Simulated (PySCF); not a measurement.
# How long does CCSD take for SnSi2H8?

SnSi2H8 (SMILES [SiH3][SiH2][SnH3]) has 11 atoms, and is taken here as neutral and with spin multiplicity 1. A run at the CCSD/def2-SVP level (102 basis functions) finished in 43 s in PySCF, on 1 thread of an Intel Xeon at 2.5 GHz (Skylake/Cascade Lake). Every run below took under ten minutes.

Neighbour distances: Sn–Si 2.56 Å, Si–Si 2.34 Å, Sn–H 1.71 Å, Si–H 1.49 Å. Single points, run with PySCF 2.14.0. Settings: core potential. Each one ran with 1 thread of an Intel Xeon at 2.5 GHz (Skylake/Cascade Lake).

| Method | Basis | Energy (hartree) | Correlation energy (hartree) | HOMO–LUMO gap (eV) | Dipole (D) | Wall time | Notes |
| --- | --- | --- | --- | --- | --- | --- | --- |
| SVWN5 | def2-TZVP (172 functions) | −795.36228 | – | 5.45 | 0.26 | 3.1 min | also forces |
| TPSS | def2-TZVP (172 functions) | −798.06360 | – | 5.82 | 0.34 | 5.4 min | also forces |
| HF | def2-SVPD (144 functions) | −795.66124 | – | 11.91 | 0.47 | 77 s | also forces |
| PBE0 | def2-SVP (102 functions) | −797.62795 | – | 7.57 | 0.19 | 85 s | also forces |
| CCSD | def2-SVP (102 functions) | −796.05048 | −0.39519 | – | – | 43 s | 14 frozen orbitals |

No ratio to SVWN5/def2-TZVP is drawn for TPSS/def2-TZVP, PBE0/def2-SVP or CCSD/def2-SVP, because of different settings or possibly different loads on the hosts.

The CCSD/def2-SVP run was launched with `OMP_NUM_THREADS=1 python input.py`.

Times are wall-clock times, each measured once on a host shared with other jobs, which makes it rough. Results belong to these settings; their convergence is not shown here.
